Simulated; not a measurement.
Timings for Si7O15Cl: PBE, HSE06 and more

The system is a supercell of composition Si7O15Cl with a charge of −3 per cell. A run at the HSE06 level (23 atoms, 1×1×1 shifted k mesh) finished in 9.3 s, on 8 threads of an Arm Neoverse V2, building on an earlier run. Every run below took under ten seconds.

Cell: 23 atoms, edges of 8.726, 8.726 and 7.186 Å, angles of 65.7°, 65.7° and 48.6°, 15.93 Å³ per atom. Single points with forces, run with an electronic-structure code. Settings: a 1×1×1 shifted k mesh; no spin polarisation. Each one ran with 8 threads of an Arm Neoverse V2.

Method  Basis                         Gap (eV)  Largest force (eV/Å)  Wall time  Notes
PBE     PAW (an earlier set), 550 eV  4.29      0.008                 1.9 s
r²SCAN  PAW (an earlier set), 500 eV  4.82      0.658                 2.9 s
HSE06   PAW (an earlier set), 420 eV  5.94      0.877                 9.3 s      started from an earlier run; also populations and analysis of states

No ratio to PBE is drawn for r²SCAN or HSE06, since the runs differ in settings.

The HSE06 run was launched with:
    dft run input.yaml --threads 8 --pin off --max-ram 19783MiB --backend cpu --events-out ev --progress --plain --runs-dir out

Each time is the wall time of a single run on a host shared with other jobs, which makes it rough. The times of the program are those of a development build of December 2026. Gaps lie between the cell's highest filled and lowest empty level on the k mesh. The 1×1×1 mesh is coarse, and a denser one would cost more. The results hold for the settings shown, and need not be converged.
